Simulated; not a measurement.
What PBE and CCSD(T) cost for C2H8O4Ti

C2H8O4Ti has 15 atoms, and is taken here as neutral and with spin multiplicity 1. A run at the CCSD(T)/def2-SVP level (144 basis functions) needed 37 s, on 8 threads of an Intel Xeon Platinum 8259CL (Cascade Lake). Every run below took under a minute.

Neighbour distances include: Ti–O 1.77 to 1.79 Å, C–O 1.39 Å, C–C 1.52 Å, O–H 0.96 Å. Single points, run with an electronic-structure code. Each one ran with 8 threads of an Intel Xeon Platinum 8259CL (Cascade Lake).

Method     Basis                     Energy (hartree)  Dipole (D)  Wall time  Notes
LDA        def2-TZVPP                −1226.87284       2.26        4.0 s      also forces
PBE-D4     def2-TZVPP                −1231.16414       2.19        5.7 s      also forces
B97M-V     def2-TZVPP                −1231.48341       2.17        17 s       also forces
r²SCAN-D4  def2-TZVPP                −1231.57712       2.23        10 s       also forces
B3LYP-D4   def2-TZVPP                −1231.83027       2.25        11 s       also forces
PBE0-D4    def2-TZVPP                −1231.16903       2.23        10 s       also forces
ωB97M-V    def2-TZVPP                −1231.58232       2.22        20 s       also forces
PBE-QIDH   def2-TZVPP                −1230.99366       –           15 s
MP2        def2-TZVPP                −1230.37558       –           10 s
CCSD(T)    def2-SVP (144 functions)  −1229.47362       –           37 s

On like hardware and at like settings, r²SCAN-D4/def2-TZVPP took about 1.8 times as long as PBE-D4/def2-TZVPP, and ωB97M-V/def2-TZVPP about 3.6 times. No ratio to PBE-D4/def2-TZVPP is drawn for PBE-QIDH/def2-TZVPP, MP2/def2-TZVPP or CCSD(T)/def2-SVP, since the runs differ in settings.

The CCSD(T)/def2-SVP run was launched with:
    dft run input.yaml --threads 8 --pin off --max-ram 18432MiB --backend cpu --events-out ev --progress --plain --runs-dir out

Each time is the wall time of a single run on a host shared with other jobs, which makes it rough. The program was a development build of December 2026, and later builds may differ in speed. Unless noted, its times include a search for a lower state from other starts. Results belong to these settings; their convergence is not shown here.
